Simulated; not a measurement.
# C2H6BF3O at 3 levels of theory: results, times and hardware

C2H6BF3O has 13 atoms, and is taken here as neutral and with spin multiplicity 3, which need not be its ground state. A run at the PBE0-D4/def2-TZVP level (253 basis functions) took 8.0 s, on 4 threads of an AMD EPYC 7B13 (Zen 3). Every run below took under ten seconds.

Neighbour distances: B–F 1.36 to 1.37 Å, C–O 1.44 Å, B–O 1.74 Å, C–H 1.10 to 1.11 Å. Single points, run with an electronic-structure code. Settings: def2-TZVP (253 functions); unrestricted; no search from other starts. Each run used 4 threads of an AMD EPYC 7B13 (Zen 3).

| Method | Energy (hartree) | Wall time | Notes |
| --- | --- | --- | --- |
| PBE-D4 | −479.01762 | 4.1 s | started from an earlier run |
| r²SCAN-D4 | −479.29651 | 8.0 s | started from an earlier run |
| PBE0-D4 | −479.01513 | 8.0 s |  |

No ratio to PBE-D4 is drawn for r²SCAN-D4 or PBE0-D4, because of different settings or a start from an earlier run.

The PBE0-D4 run was launched with `dft run in.yaml --threads 4 --pin off --events-out ev --progress --plain --max-ram 4787MiB`.

Each time is the wall time of a single run on a host shared with other jobs, which makes it rough. The program was a development build of December 2026, and later builds may differ in speed. The results hold for the settings shown, and need not be converged.
